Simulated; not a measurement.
# Timings for B7O9: PBE, PBE0 and more

B7O9 has 16 atoms, and is taken here as neutral and with spin multiplicity 2. A run at the PBE0-D4/def2-SVP level (224 basis functions) took 15 s, on 4 threads of an Arm Neoverse V2. Every run below took under a minute.

Neighbour distances: B–O 1.21 to 1.48 Å, B–B 1.68 Å. Single points, computed with an electronic-structure code. Settings: def2-SVP (224 functions); unrestricted; no search from other starts. Each one ran with 4 threads of an Arm Neoverse V2.

| Method | Energy (hartree) | Wall time | Notes |
| --- | --- | --- | --- |
| PBE-D4 | −849.99884 | 8.0 s | started from an earlier run |
| revPBE-D4 | −850.71407 | 8.5 s | started from an earlier run |
| PBE0-D4 | −849.99049 | 15 s |  |

No ratio to PBE-D4 is drawn for PBE0-D4, since the runs differ in settings.

The PBE0-D4 run was launched with `dft run in.yaml --threads 4 --pin off --events-out ev --progress --plain --max-ram 6963MiB`.

Times are wall-clock times, each measured once on a shared host, where other jobs can slow it. The times of the program are those of a development build of December 2026. Results belong to these settings; their convergence is not shown here.
